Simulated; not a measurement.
# What r²SCAN and CCSD(T) cost for C6H7BN2

C6H7BN2 (SMILES Bc1cncc(C=C)n1) has 16 atoms, and is taken here as neutral and with spin multiplicity 1. A run at the CCSD(T)/def2-SVP level (161 basis functions) finished in 2.2 min, on 2 threads of an Arm Neoverse V2. Every run below took under five minutes.

Neighbour distances include: C–N 1.34 to 1.36 Å, C–C 1.35 to 1.47 Å, B–C 1.56 Å, C–H 1.10 to 1.11 Å. Single points, run with an electronic-structure code. Each run used 2 threads of an Arm Neoverse V2.
- MP2 (def2-TZVPP, 377 functions; 9 frozen orbitals): 31 s; energy −366.37322 hartree, correlation energy −1.43003 hartree
- CCSD(T) (def2-SVP, 161 functions; 9 frozen orbitals): 2.2 min; energy −365.82423 hartree, correlation energy −1.28385 hartree

No ratio is drawn from the two times, since the runs differ in settings.

Another geometry was used too. Neighbour distances include: C–N 1.32 to 1.34 Å, C–C 1.33 to 1.46 Å, B–C 1.56 Å, C–H 1.08 Å. Single point, run with an electronic-structure code. Settings: def2-SVP (161 functions); no search from other starts. r²SCAN-D4 took 4.8 s on 2 threads of an Arm Neoverse V2. Result: energy −366.65864 hartree, HOMO–LUMO gap 2.56 eV.

The CCSD(T)/def2-SVP run was launched with `dft run input.yaml --threads 2 --pin off --max-ram 5220MiB --events-out events.jsonl --progress --plain --runs-dir runs`.

Each time is the wall time of a single run on a shared host, where other jobs can slow it. The program was a development build of December 2026, and later builds may differ in speed. Unless noted, its times include a search for a lower state from other starts. The results hold for the settings shown, and need not be converged.
